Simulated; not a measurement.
ZnN4H12Cl2 at 8 levels of theory: results, times and hardware

ZnN4H12Cl2 has 19 atoms, and is taken here as neutral and with spin multiplicity 1. A run at the RPA@PBE/def2-TZVP level (318 basis functions) needed 16 s, on 4 threads of an Arm Neoverse V2, building on an earlier run.

Neighbour distances: Zn–Cl 2.48 Å, Zn–N 2.17 to 2.22 Å, N–H 1.02 to 1.03 Å. Single points, run with an electronic-structure code. Settings: def2-TZVP (318 functions); no search from other starts; started from an earlier run. Each run used 4 threads of an Arm Neoverse V2.

Method     Energy (hartree)  Correlation energy (hartree)  HOMO–LUMO gap (eV)  Dipole (D)  Wall time  Notes
PBE-D4     −2925.41875       –                             4.50                8.86        6.5 s      also forces
r²SCAN-D4  −2926.14248       –                             5.48                –           11 s
LC-ωPBE    −2925.73901       –                             11.30               –           6.5 s
PBE0-D4    −2925.53603       –                             6.61                –           12 s
ωB97M-V    −2926.08344       –                             10.13               –           25 s
B2PLYP     −2925.57183       –                             –                   –           17 s       23 frozen orbitals
MP2        −2923.59640       −1.71333                      –                   –           11 s       23 frozen orbitals
RPA@PBE    −2924.39711       −2.62246                      –                   –           16 s       23 frozen orbitals

No ratio to PBE-D4 is drawn for the higher levels, since the runs differ in settings.

The RPA@PBE run was launched with:
    dft run in.yaml --threads 4 --pin off --events-out ev --progress --plain --max-ram 4787MiB

Times are wall-clock times, each measured once on a shared host, where other jobs can slow it. The program was a development build of December 2026, and later builds may differ in speed. The results hold for the settings shown, and need not be converged.
